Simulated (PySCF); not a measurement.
# The cost of calculations on C6H9N

C6H9N (SMILES C=NC=CC1CC1) has 16 atoms, and is taken here as neutral and with spin multiplicity 1. An NMR calculation at the ωB97X-D/pcSseg-1 level (164 basis functions) needed 23 s in PySCF, on 1 thread of an Intel Xeon Platinum 8488C (Sapphire Rapids). Every run below took under a minute.

Neighbour distances: C–N 1.26 to 1.38 Å, C–C 1.34 to 1.51 Å, C–H 1.08 to 1.10 Å. NMR calculations, computed with PySCF 2.14.0 (with in-house routines). Settings: pcSseg-1 (164 functions); density fitting. Hardware for each run: 1 thread of an Intel Xeon Platinum 8488C (Sapphire Rapids).

| Method | Mean C shielding (ppm) | Mean H shielding (ppm) | HOMO–LUMO gap (eV) | Wall time | Notes |
| --- | --- | --- | --- | --- | --- |
| B97-D | 103.1 | 28.27 | 3.65 | 41 s | also field gradients, a triplet excitation and fields on a grid |
| ωB97X-D | 106.4 | 28.25 | 9.02 | 23 s |  |

No ratio is drawn from the two times, since the runs differ in settings.

Times are wall-clock times, each measured once on a shared host, where other jobs can slow it. The results hold for the settings shown, and need not be converged.
